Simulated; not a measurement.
Cu3H: results and run times by method

Cu3H has 4 atoms, and is taken here as neutral and with spin multiplicity 1. A run at the CCSD(T)/def2-TZVPP level (206 basis functions) finished in 80 s, on 4 threads of an Arm Neoverse V1, building on an earlier run. Every run below took under five minutes.

Neighbour distances: Cu–Cu 2.29 to 2.47 Å, Cu–H 1.52 Å. Single points, computed with an electronic-structure code. Settings: no search from other starts; started from an earlier run. Hardware for each run: 4 threads of an Arm Neoverse V1.

Method     Basis                       Energy (hartree)  Correlation energy (hartree)  HOMO–LUMO gap (eV)  Wall time  Notes
PBE-D4     def2-TZVP (141 functions)   −4921.46534       –                             1.20                1.4 s
r²SCAN-D4  def2-TZVP (141 functions)   −4922.13926       –                             1.46                3.5 s
HF         def2-TZVP (141 functions)   −4917.34519       –                             7.29                1.5 s
B3LYP-D4   def2-TZVP (141 functions)   −4922.33653       –                             2.54                2.5 s
BHLYP-D4   def2-TZVP (141 functions)   −4921.98107       –                             4.48                2.9 s
LC-ωPBE    def2-TZVP (141 functions)   −4921.52434       –                             7.21                2.0 s
MP2        def2-TZVP (141 functions)   −4918.67048       −1.32529                      –                   2.0 s      27 frozen orbitals
RPA@PBE    def2-TZVP (141 functions)   −4918.84538       −1.64789                      –                   4.0 s      27 frozen orbitals
CCSD(T)    def2-TZVPP (206 functions)  −4918.78382       −1.43648                      –                   80 s       27 frozen orbitals

No ratio to PBE-D4/def2-TZVP is drawn for the higher levels, because of different settings or a start from an earlier run.

The CCSD(T)/def2-TZVPP run was launched with:
    dft run in.yaml --threads 4 --pin off --events-out ev --progress --plain --max-ram 3916MiB

Each time is the wall time of a single run on a shared host, where other jobs can slow it. The times of the program are those of a development build of December 2026. The results hold for the settings shown, and need not be converged.
